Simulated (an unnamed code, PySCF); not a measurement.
# C6H10 at 14 levels of theory: results, times and hardware

C6H10 (SMILES CC#CCCC) has 16 atoms, and is taken here as neutral and with spin multiplicity 1. A run at the CCSD(T)/def2-TZVPP level (326 basis functions) took 16 s in the unnamed code, on one NVIDIA H100 GPU and 2 threads of an AMD EPYC 7R13 (Zen 3).

Neighbour distances: C–C 1.20 to 1.53 Å, C–H 1.09 to 1.10 Å. Single points, run with the unnamed code. Each run used one NVIDIA H100 GPU and 2 threads of an AMD EPYC 7R13 (Zen 3).

| Method | Basis | Energy (hartree) | Correlation energy (hartree) | HOMO–LUMO gap (eV) | Dipole (D) | Wall time | Notes |
| --- | --- | --- | --- | --- | --- | --- | --- |
| LDA | def2-TZVPP (326 functions) | −232.46195 | – | 6.08 | – | 2.6 s |  |
| revPBE-D4 | def2-TZVPP (326 functions) | −234.65362 | – | 6.13 | – | 6.0 s |  |
| B97M-V | def2-TZVPP (326 functions) | −234.69768 | – | 6.54 | – | 9.0 s |  |
| r²SCAN-D4 | def2-TZVPP (326 functions) | −234.54077 | – | 6.80 | 0.14 | 4.1 s | also forces |
| BHLYP-D4 | def2-TZVPP (326 functions) | −234.55064 | – | 9.87 | – | 5.5 s |  |
| HSE06-D4 | def2-TZVPP (326 functions) | −234.38831 | – | 7.39 | – | 8.5 s |  |
| PBE0-D4 | def2-TZVPP (326 functions) | −234.40370 | – | 8.16 | – | 6.0 s |  |
| PBE-QIDH | def2-TZVPP (326 functions) | −234.36116 | – | – | – | 6.5 s | 6 frozen orbitals |
| MP2 | def2-QZVPP (642 functions) | −234.14066 | −1.06380 | – | – | 9.0 s | 6 frozen orbitals |
| RPA@PBE | def2-TZVPP (326 functions) | −234.67354 | −1.66059 | – | – | 6.5 s | 6 frozen orbitals |
| CCSD(T) | def2-TZVPP (326 functions) | −234.16474 | −1.09833 | – | – | 16 s | 6 frozen orbitals |

No ratio to LDA/def2-TZVPP is drawn for the higher levels, because of different settings or a GPU on a shared host.

Another geometry was used too. Neighbour distances: C–C 1.20 to 1.53 Å, C–H 1.09 Å. Single points, computed with PySCF 2.14.0. Settings: 6-31G* (104 functions). Hardware for each run: 1 thread of an Intel Xeon at 2.7 GHz.

| Method | Energy (hartree) | Correlation energy (hartree) | HOMO–LUMO gap (eV) | Dipole (D) | Notes |
| --- | --- | --- | --- | --- | --- |
| PBE | −234.25761 | – | 6.53 | 0.15 |  |
| r²SCAN | −234.43511 | – | 7.06 | 0.16 |  |
| PBE0 | −234.30243 | – | 8.82 | 0.14 |  |
| CCSD(T) | −233.82659 | −0.85076 | – | – | 6 frozen orbitals |

The CCSD(T)/def2-TZVPP run was launched with `dft run in.yaml --threads 2 --pin off --events-out ev --progress --plain --max-ram 32768MiB --backend cuda --devices 0, --max-vram 18GiB`.

Times are wall-clock times, each measured once on a shared host, where other jobs can slow it. Other jobs may have used the GPU too. The unnamed code was a development build of December 2026, and later builds may differ in speed. Unless noted, its times include a search for a lower state from other starts. Results belong to these settings; their convergence is not shown here.
